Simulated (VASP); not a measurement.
# Ba3MgTi4O12: results and run times by method

The system is a supercell of composition Ba3MgTi4O12. A run at the r²SCAN level (20 atoms, 3×3×3 k mesh) finished in 8.1 min in VASP, with 1 MPI rank on an Intel Xeon Platinum 8488C (Sapphire Rapids). Every run below took under ten minutes.

Cell: 20 atoms, edges of 6.939 Å, angles of 109.5°, 12.86 Å³ per atom. Single points with forces and stress, computed with VASP 6.6.1. Settings: a 3×3×3 k mesh; no spin polarisation.

| Method | Basis | Gap (eV) | Pressure (GPa) | Largest force (eV/Å) | Wall time | Hardware | Notes |
| --- | --- | --- | --- | --- | --- | --- | --- |
| PBE | PAW (Ba_sv, Mg_sv, O, Ti_sv), 620 eV | 1.75 | −2.6 | 0.034 | 4.9 min | 1 MPI rank, Intel Xeon Platinum 8259CL (Cascade Lake) |  |
| r²SCAN | PAW (Ba_sv, Mg, O, Ti_sv), 580 eV | 2.13 | −5.8 | 0.035 | 8.1 min | 1 MPI rank, Intel Xeon Platinum 8488C (Sapphire Rapids) | also field gradients |

No cost ratio is given, since the runs differ in hardware and settings. The time of r²SCAN includes a first step with PBE, which took 2.4 min.

Each step of the r²SCAN run was launched with `mpirun -np 1 vasp_std > vasp.out`.

Each time is the wall time of a single run on a shared host, where other jobs can slow it. Gaps lie between the cell's highest filled and lowest empty level on the k mesh. The results hold for the settings shown, and need not be converged.
